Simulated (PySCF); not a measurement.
# C2H11B2O2PSi at 2 levels of theory: results, times and hardware

C2H11B2O2PSi (SMILES BP[SiH2]B(OC)OC) has 19 atoms, and is taken here as neutral and with spin multiplicity 1. An NMR calculation at the B3LYP/pcSseg-1 level (205 basis functions) finished in 65 s in PySCF, on 1 thread of an Arm Neoverse N1.

Neighbour distances include: Si–P 2.25 Å, B–P 1.84 Å, B–Si 2.04 Å, C–O 1.40 to 1.41 Å. NMR calculations, run with PySCF 2.14.0 (with in-house routines). Settings: pcSseg-1 (205 functions); density fitting. Each run used 1 thread of an Arm Neoverse N1.
- B3LYP: 65 s; mean C shielding 124.4 ppm, mean H shielding 26.81 ppm, HOMO–LUMO gap 5.20 eV
- PBE0 (continuum solvent, chloroform): 72 s; mean C shielding 130.1 ppm, mean H shielding 26.56 ppm, HOMO–LUMO gap 5.59 eV

No cost ratio is given, since the runs differ in settings.

Times are wall-clock times, each measured once on a shared host, where other jobs can slow it. The results hold for the settings shown, and need not be converged.
